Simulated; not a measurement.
Au6Ag at 7 levels of theory: results, times and hardware

Au6Ag has 7 atoms, and is taken here with a charge of −1 and with spin multiplicity 1. A run at the RPA@PBE/def2-TZVPD level (298 basis functions) needed 42 s, on 4 threads of an Arm Neoverse V1, building on an earlier run. Every run below took under five minutes.

Neighbour distances: Au–Au 2.59 to 2.75 Å, Au–Ag 2.67 to 3.34 Å. Single points, computed with an electronic-structure code. Settings: def2-TZVPD (298 functions); no search from other starts; core potential; started from an earlier run. Each run used 4 threads of an Arm Neoverse V1.

Method      Energy (hartree)  Correlation energy (hartree)  HOMO–LUMO gap (eV)  Wall time  Notes
PBE-D4      −962.06167        –                             1.23                12 s       also forces
r²SCAN-D4   −962.18353        –                             1.39                23 s
PBE0-D4     −961.72973        –                             2.30                25 s
r²SCAN0-D4  −961.75107        –                             2.44                34 s
ωB97M-V     −961.13179        –                             5.15                70 s
MP2         −958.34901        −3.26944                      –                   25 s       no frozen orbitals
RPA@PBE     −958.96817        −4.06337                      –                   42 s       no frozen orbitals

No ratio to PBE-D4 is drawn for the higher levels, since the runs differ in settings.

The RPA@PBE run was launched with:
    dft run in.yaml --threads 4 --pin off --events-out ev --progress --plain --max-ram 4787MiB

Each time is the wall time of a single run on a shared host, where other jobs can slow it. The times of the program are those of a development build of December 2026. The results hold for the settings shown, and need not be converged.
